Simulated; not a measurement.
# CH3NaOSi: results and run times by method

CH3NaOSi has 7 atoms, and is taken here as neutral and with spin multiplicity 1. A run at the CCSD(T)/def2-TZVPP level (178 basis functions) needed 63 s, on 2 threads of an Arm Neoverse V1. Every run below took under five minutes.

Neighbour distances include: Si–C 1.85 Å, Na–O 2.54 Å, C–O 1.14 Å, Si–H 1.51 Å. Single points, run with an electronic-structure code. Settings: def2-TZVPP (178 functions). Each one ran with 2 threads of an Arm Neoverse V1.
- PBE-D4: 3.9 s; energy −566.49018 hartree
- r²SCAN-D4: 7.0 s; energy −566.75800 hartree
- B3LYP-D4: 3.1 s; energy −566.92557 hartree
- PBE0-D4: 2.8 s; energy −566.52072 hartree, HOMO–LUMO gap 2.01 eV
- ωB97M-V: 9.5 s; energy −566.79771 hartree
- CCSD(T) (8 frozen orbitals): 63 s; energy −565.95807 hartree, correlation energy −0.74615 hartree

On like hardware and at like settings, r²SCAN-D4 took about 1.8 times as long as PBE-D4, ωB97M-V about 2.4 times and CCSD(T) about 16 times.

The CCSD(T) run was launched with `dft run in.yaml --threads 2 --pin off --events-out ev --progress --plain --max-ram 4352MiB`.

Each time is the wall time of a single run on a host shared with other jobs, which makes it rough. The times of the program are those of a development build of December 2026. Unless noted, its times include a search for a lower state from other starts. The results hold for the settings shown, and need not be converged.
